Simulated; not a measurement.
# The cost of calculations on CH7ClSi3

CH7ClSi3 has 12 atoms, and is taken here as neutral and with spin multiplicity 1. A run at the r²SCAN-D4/def2-SVP level (121 basis functions) finished in 4.8 s, on 2 threads of an Intel Xeon at 2.5 GHz (Skylake/Cascade Lake). Every run below took under ten seconds.

Neighbour distances include: Si–Cl 2.12 Å, Si–Si 2.29 Å, Si–C 1.91 to 1.95 Å, Si–H 1.47 to 1.48 Å. No bond of normal length joins CH5ClSi3, H and H, which come within 0.80 Å. Single points, computed with an electronic-structure code. Each one ran with 2 threads of an Intel Xeon at 2.5 GHz (Skylake/Cascade Lake).

| Method | Basis | Energy (hartree) | Wall time | Notes |
| --- | --- | --- | --- | --- |
| r²SCAN-D4 | def2-SVP (121 functions) | −1370.32206 | 4.8 s | no search from other starts |
| HF | STO-3G (48 functions) | −1352.78867 | 0.99 s |  |

No cost ratio is given, since the runs differ in settings.

The r²SCAN-D4/def2-SVP run was launched with `dft run input.yaml --threads 2 --pin off --max-ram 4350MiB --events-out events.jsonl --progress --plain --runs-dir runs`.

Each time is the wall time of a single run on a shared host, where other jobs can slow it. The program was a development build of December 2026, and later builds may differ in speed. Unless noted, its times include a search for a lower state from other starts. The results hold for the settings shown, and need not be converged.
